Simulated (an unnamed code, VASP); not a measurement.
# How long does HSE06 take for Ba27Ti27O80?

The system is a supercell of composition Ba27Ti27O80 with a charge of +2 per cell. A run at the HSE06 level (134 atoms, 1×1×1 shifted k mesh) finished in 82 s in the unnamed code, on one NVIDIA H100 GPU and 11 threads of an AMD EPYC 7R13 (Zen 3).

Cell: 134 atoms, edges of 11.911 Å, angles of 90°, 12.61 Å³ per atom. Single point with forces, populations and analysis of states, computed with the unnamed code. Settings: plane waves to 420 eV with PAW; a 1×1×1 shifted k mesh; no spin polarisation; symmetry off. HSE06 took 82 s on one NVIDIA H100 GPU and 11 threads of an AMD EPYC 7R13 (Zen 3). Result: gap 3.90 eV, largest force 0.324 eV/Å.

Another structure of this composition: 134 atoms, edges of 11.804 Å, angles of 90°, 12.27 Å³ per atom. Single point with forces, stress and fields on a grid, computed with VASP 6.6.1. Settings: plane waves to 520 eV with PAW (Ba_sv, O, Ti_sv); a 1×1×1 k mesh; no spin polarisation; LDA. Result: largest force 0.167 eV/Å.

A busy host probably lengthened the run of LDA.

The HSE06 run was launched with `dft run in.yaml --threads 11 --pin off --max-ram 112100MiB --runs-dir r --events-out ev --progress --plain --backend cuda --devices 0, --max-vram 75GiB`.

Times are wall-clock times, each measured once on a shared host, where other jobs can slow it. Other jobs may have used the GPU too. The unnamed code was a development build of December 2026, and later builds may differ in speed. Gaps lie between the cell's highest filled and lowest empty level on the k mesh. Results belong to these settings; their convergence is not shown here.
